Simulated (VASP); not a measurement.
# What revPBE and r²SCAN cost for CaCrF6

The system is a periodic cell of composition CaCrF6. A run at the r²SCAN level (8 atoms, 4×4×4 shifted k mesh) needed 27 min in VASP, with 1 MPI rank on an AMD EPYC (Zen 3).

Cell: 8 atoms, space group P1, edges of 5.404, 5.413 and 5.708 Å, angles of 118.1°, 118.2° and 60.1°, 15.17 Å³ per atom. Single points with forces and stress, computed with VASP 6.6.1. Settings: a 4×4×4 shifted k mesh.

| Method | Basis | Gap (eV) | Pressure (GPa) | Largest force (eV/Å) | Net moment (μB) | Wall time | Hardware | Notes |
| --- | --- | --- | --- | --- | --- | --- | --- | --- |
| revPBE | PAW (Ca_sv, Cr_pv, F), 600 eV | 0.06 | −0.8 | 5.935 | 2.00 | 12 min | 1 MPI rank, AMD EPYC (Zen 5) | spin-polarised; also populations |
| r²SCAN | PAW (Ca_sv, Cr_pv, F), 660 eV | 0.03 | −6.9 | 5.848 | – | 27 min | 1 MPI rank, AMD EPYC (Zen 3) | no spin polarisation; also fields on a grid |

No cost ratio is given, since the runs differ in hardware and settings. The forces show that the atoms are well away from equilibrium. The time of r²SCAN includes a first step with PBE, which took 6.5 min.

Each step of the r²SCAN run was launched with `mpirun -np 1 vasp_std > vasp.out`.

Each time is the wall time of a single run on a host shared with other jobs, which makes it rough. Gaps are read on the k mesh, which can miss the band edges. Results belong to these settings; their convergence is not shown here.
